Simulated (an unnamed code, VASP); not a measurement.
# The cost of calculations on AlB3P4

The system is a crystal of composition AlB3P4. A run at the HSE06 level (8 atoms, 4×4×4 k mesh) took 40 s in the unnamed code, on 4 threads of an Arm Neoverse V1.

Cell: 8 atoms, space group P-43m, edges of 4.803 Å, angles of 90°, 13.85 Å³ per atom. Single points with forces and stress, computed with the unnamed code. Settings: no spin polarisation.

| Method | Basis | k mesh | Gap (eV) | Pressure (GPa) | Largest force (eV/Å) | Wall time | Hardware | Notes |
| --- | --- | --- | --- | --- | --- | --- | --- | --- |
| PBE | PAW, 420 eV | 6×6×6 | 0.98 | 1.1 | 0.168 | 3.9 s | 4 threads, Arm Neoverse V1 | also bands on a path |
| r²SCAN | PAW, 500 eV | 4×4×4 | 1.22 | 0.0 | 0.004 | 3.4 s | 2 threads, Arm Neoverse V1 |  |
| HSE06 | PAW, 420 eV | 4×4×4 | 1.73 | −1.1 | 0.094 | 40 s | 4 threads, Arm Neoverse V1 | also bands on a path |
| PBE0 | PAW, 420 eV | 4×4×4 | 2.41 | −1.2 | 0.086 | 40 s | 4 threads, Arm Neoverse V1 | also bands on a path |

No ratio to PBE is drawn for r²SCAN, HSE06 or PBE0, since the runs differ in hardware or settings.

Starting cell: 8 atoms, space group P-43m, edges of 4.815 Å, angles of 90°, 13.96 Å³ per atom. Relaxation of cell and atoms, run with VASP 6.6.1. Settings: plane waves to 550 eV with PAW (Al, B, P); a 6×6×6 k mesh; no spin polarisation. r²SCAN result: relaxed volume 13.81 Å³/atom, gap 1.20 eV.

The HSE06 run was launched with `dft run input.yaml --threads 4 --pin off --max-ram 6451MiB --backend cpu --events-out ev --progress --plain --runs-dir out`.

Times are wall-clock times, each measured once on a host shared with other jobs, which makes it rough. The unnamed code was a development build of December 2026, and later builds may differ in speed. Gaps are read on the k mesh, which can miss the band edges. Results belong to these settings; their convergence is not shown here.
